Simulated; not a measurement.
# The cost of calculations on C6H6Cl2O

C6H6Cl2O (SMILES OC1CC(Cl)=CC=C1Cl) has 15 atoms, and is taken here as neutral and with spin multiplicity 1. A run at the r²SCAN-D4/def2-SVP level (164 basis functions) took 2.9 s, on 4 threads of an Arm Neoverse V2. Every run below took under ten seconds.

Neighbour distances include: C–Cl 1.72 Å, C–O 1.41 Å, C–C 1.34 to 1.54 Å, O–H 0.96 Å. Single points, run with an electronic-structure code. Each one ran with 4 threads of an Arm Neoverse V2.

| Method | Basis | Energy (hartree) | Wall time | Notes |
| --- | --- | --- | --- | --- |
| r²SCAN-D4 | def2-SVP (164 functions) | −1227.09820 | 2.9 s | no search from other starts |
| HF | STO-3G (59 functions) | −1210.87221 | 0.26 s |  |

No ratio is drawn from the two times, since the runs differ in settings.

The r²SCAN-D4/def2-SVP run was launched with `dft run input.yaml --threads 4 --pin off --max-ram 7830MiB --events-out events.jsonl --progress --plain --runs-dir runs`.

Times are wall-clock times, each measured once on a shared host, where other jobs can slow it. The times of the program are those of a development build of December 2026. Unless noted, its times include a search for a lower state from other starts. Results belong to these settings; their convergence is not shown here.
